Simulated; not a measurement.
# What PBE and r²SCAN cost for Na2Au4O8

The system is a slab of composition Na2Au4O8. A run at the r²SCAN level (14 atoms, 8×5×1 k mesh) finished in 83 s, on 1 thread of an Intel Xeon 6975P-C (Granite Rapids).

Cell: 14 atoms, edges of 3.523, 5.917 and 23.375 Å, angles of 90°. Single points with forces and stress, computed with an electronic-structure code. Settings: an 8×5×1 k mesh; no spin polarisation. Each run used 1 thread of an Intel Xeon 6975P-C (Granite Rapids).

| Method | Basis | Gap (eV) | Largest force (eV/Å) | Wall time | Notes |
| --- | --- | --- | --- | --- | --- |
| PBE-D3(BJ) | PAW, 420 eV | none | 1.845 | 19 s |  |
| r²SCAN | PAW, 500 eV | none | 2.041 | 83 s | also fields on a grid |

No cost ratio is given, since the runs differ in settings. The forces show that the atoms are well away from equilibrium.

The r²SCAN run was launched with `dft run input.yaml --threads 1 --pin off --max-ram 3072MiB --backend cpu --events-out ev --progress --plain --runs-dir out`.

Each time is the wall time of a single run on a shared host, where other jobs can slow it. The times of the program are those of a development build of December 2026. The results hold for the settings shown, and need not be converged.
